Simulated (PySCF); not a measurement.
NdH5O4: results and run times by method

NdH5O4 has 10 atoms, and is taken here with a charge of +1 and with spin multiplicity 1. A run at the TPSSh level (111 basis functions) took 13 s in PySCF, on 2 threads of an Arm Neoverse V1, building on an earlier run. Every run below took under a minute.

Neighbour distances: Nd–O 2.00 to 2.42 Å, O–H 0.96 to 0.97 Å. Single points with forces, run with PySCF 2.14.0. Settings: Nd lcecp-2-SVP with ECP48, O def2-SVP, H def2-SVP (111 functions); density fitting; 2 f electrons in the core, outside the multiplicity; started from an earlier run. Each run used 2 threads of an Arm Neoverse V1.

Method  Energy (hartree)  HOMO–LUMO gap (eV)  Wall time
HF      −341.58817        14.83               4.1 s
TPSSh   −343.61872        6.91                13 s

No ratio is drawn from the two times, because of a start from an earlier run.

The TPSSh run was launched with:
    OMP_NUM_THREADS=2 python run.py

Times are wall-clock times, each measured once on a shared host, where other jobs can slow it. The results hold for the settings shown, and need not be converged.
